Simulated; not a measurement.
# C5H4F3NS: results and run times by method

C5H4F3NS (SMILES Nc1csc(C(F)(F)F)c1) has 14 atoms, and is taken here as neutral and with spin multiplicity 1. A run at the CCSD(T)/def2-SVP level (164 basis functions) needed 2.9 min, on 2 threads of an Arm Neoverse V1. Every run below took under five minutes.

Neighbour distances include: C–S 1.73 Å, C–F 1.34 to 1.35 Å, C–N 1.39 Å, C–C 1.37 to 1.49 Å. Single points, run with an electronic-structure code. Each run used 2 threads of an Arm Neoverse V1.

| Method | Basis | Energy (hartree) | Correlation energy (hartree) | Wall time | Notes |
| --- | --- | --- | --- | --- | --- |
| MP2 | def2-TZVPP (377 functions) | −944.10431 | −1.91161 | 33 s | 14 frozen orbitals |
| CCSD(T) | def2-SVP (164 functions) | −942.99092 | −1.59031 | 2.9 min | 14 frozen orbitals |

No ratio is drawn from the two times, since the runs differ in settings.

Another geometry was used too. Neighbour distances include: C–S 1.72 Å, C–F 1.34 to 1.35 Å, C–N 1.38 Å, C–C 1.36 to 1.48 Å. Single point, run with an electronic-structure code. Settings: def2-SVP (164 functions); no search from other starts. r²SCAN-D4 took 5.1 s on 2 threads of an Arm Neoverse V1. Result: energy −944.59222 hartree, HOMO–LUMO gap 3.66 eV.

The CCSD(T)/def2-SVP run was launched with `dft run input.yaml --threads 2 --pin off --max-ram 5220MiB --events-out events.jsonl --progress --plain --runs-dir runs`.

Times are wall-clock times, each measured once on a shared host, where other jobs can slow it. The program was a development build of December 2026, and later builds may differ in speed. Unless noted, its times include a search for a lower state from other starts. Results belong to these settings; their convergence is not shown here.
